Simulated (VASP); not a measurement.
How long does PBE0 take for ZnSbP2?

The system is a crystal of composition ZnSbP2. A run at the PBE0 level (8 atoms, 2×2×2 k mesh) took 8.5 min in VASP, with 1 MPI rank on an Intel Xeon Platinum 8488C (Sapphire Rapids).

Cell: 8 atoms, space group I-42d, edges of 5.784, 5.784 and 7.015 Å, angles of 65.7°, 65.7° and 90°, 23.84 Å³ per atom. Single points with forces and stress, computed with VASP 6.6.1. Settings: no spin polarisation.

Method  Basis                    k mesh  Gap (eV)  Pressure (GPa)  Largest force (eV/Å)  Wall time  Hardware
PBE     PAW (P, Sb, Zn), 520 eV  7×7×7   none      5.7             2.317                 12 min     1 MPI rank, AMD EPYC 7R13 (Zen 3)
PBE0    PAW (P, Sb, Zn), 400 eV  2×2×2   none      1.6             2.110                 8.5 min    1 MPI rank, Intel Xeon Platinum 8488C (Sapphire Rapids)

No cost ratio is given, since the runs differ in hardware and settings. The forces show that the atoms are well away from equilibrium. The time of PBE0 includes a first step with PBE, which took 17 s.

Each step of the PBE0 run was launched with:
    mpirun -np 1 vasp_std > vasp.out

Times are wall-clock times, each measured once on a host shared with other jobs, which makes it rough. The 2×2×2 mesh is coarse, and a denser one would cost more. The results hold for the settings shown, and need not be converged.
